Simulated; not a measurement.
# GaSiH at 10 levels of theory: results, times and hardware

GaSiH has 3 atoms, and is taken here with a charge of +1 and with spin multiplicity 2. A run at the CCSD(T)/def2-QZVPP level (189 basis functions) needed 69 s, on 1 thread of an Arm Neoverse V1. Every run below took under five minutes.

Neighbour distances: Ga–Si 2.30 Å, Ga–H 1.58 Å. Single points, computed with an electronic-structure code. Settings: def2-QZVPP (189 functions). Each run used 1 thread of an Arm Neoverse V1.

| Method | Energy (hartree) | Correlation energy (hartree) | Wall time | Notes |
| --- | --- | --- | --- | --- |
| BLYP | −2214.72196 | – | 36 s | unrestricted |
| PBE | −2214.19742 | – | 30 s | unrestricted |
| B97M-V | −2214.18693 | – | 66 s | unrestricted |
| r²SCAN | −2214.58743 | – | 99 s | unrestricted |
| HF | −2212.49099 | – | 46 s | unrestricted |
| B3LYP | −2214.70763 | – | 35 s | unrestricted |
| PBE0 | −2214.25574 | – | 25 s | unrestricted |
| ωB97M-V | −2214.50759 | – | 44 s | unrestricted |
| B2PLYP | −2214.09791 | – | 36 s | 19 frozen orbitals; unrestricted |
| CCSD(T) | −2212.64853 | −0.16403 | 69 s | 19 frozen orbitals; restricted open-shell |

No ratio to PBE is drawn for the higher levels, because of different settings or searches for a lower state. ⟨S²⟩ of the unrestricted determinant reaches 1.15, against 0.75 for a pure spin state.

The CCSD(T) run was launched with `dft run in.yaml --threads 1 --pin off --events-out ev --progress --plain --max-ram 2393MiB`.

Times are wall-clock times, each measured once on a host shared with other jobs, which makes it rough. The program was a development build of December 2026, and later builds may differ in speed. Unless noted, its times include a search for a lower state from other starts. Results belong to these settings; their convergence is not shown here.
